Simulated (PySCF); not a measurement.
# How long does PBE0 take for C3H13PSi3?

C3H13PSi3 (SMILES C=C(C)[SiH2]P([SiH3])[SiH3]) has 20 atoms, and is taken here as neutral and with spin multiplicity 1. An NMR calculation at the PBE0/pcSseg-1 level (212 basis functions) finished in 35 s in PySCF, on 1 thread of an Arm Neoverse V1.

Neighbour distances include: Si–P 2.26 Å, Si–C 1.88 Å, C–C 1.34 to 1.50 Å, Si–H 1.49 to 1.50 Å. NMR calculations, run with PySCF 2.14.0 (with in-house routines). Settings: pcSseg-1 (212 functions); density fitting. Each run used 1 thread of an Arm Neoverse V1.

| Method | Mean C shielding (ppm) | Mean H shielding (ppm) | HOMO–LUMO gap (eV) | Wall time | Notes |
| --- | --- | --- | --- | --- | --- |
| B97-2 | 81.9 | 27.47 | 6.59 | 35 s |  |
| PBE0 | 79.9 | 27.25 | 6.97 | 35 s | continuum solvent, water |

No ratio is drawn from the two times, since the runs differ in settings.

Times are wall-clock times, each measured once on a shared host, where other jobs can slow it. Results belong to these settings; their convergence is not shown here.
